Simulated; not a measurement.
# C22H13BN4OS: results and run times by method

C22H13BN4OS has 42 atoms, and is taken here with a charge of −1 and with spin multiplicity 2. A run at the PBE0-D4/def2-TZVP level (983 basis functions) took 41 s, on one NVIDIA H100 GPU and 2 threads of an AMD EPYC 7R13 (Zen 3). Every run below took under a minute.

Neighbour distances include: C–S 1.78 to 1.81 Å, C–O 1.37 Å, C–N 1.17 Å, C–C 1.40 to 1.41 Å. No bond of normal length joins C4BN4 and C18H13OS, which come within 2.20 Å. Single points, run with an electronic-structure code. Settings: def2-TZVP (983 functions); unrestricted; no search from other starts; density fitting. Hardware for each run: one NVIDIA H100 GPU and 2 threads of an AMD EPYC 7R13 (Zen 3).

| Method | Energy (hartree) | Wall time | Notes |
| --- | --- | --- | --- |
| PBE-D4 | −1562.35245 | 29 s | started from an earlier run |
| PBE0-D4 | −1562.41015 | 41 s |  |
| r²SCAN0-D4 | −1563.04962 | 39 s | started from an earlier run |

No ratio to PBE-D4 is drawn for PBE0-D4 or r²SCAN0-D4, because of different settings or a start from an earlier run. The highest filled level lies above zero in at least one run, where the extra charge is then held only by the finite basis. A busy host probably lengthened the runs of PBE-D4 and r²SCAN0-D4.

The PBE0-D4 run was launched with `dft run in.yaml --threads 2 --pin off --events-out ev --progress --plain --max-ram 32768MiB --backend cuda --devices 0, --max-vram 18GiB`.

Times are wall-clock times, each measured once on a shared host, where other jobs can slow it. Other jobs may have used the GPU too. The program was a development build of December 2026, and later builds may differ in speed. Results belong to these settings; their convergence is not shown here.
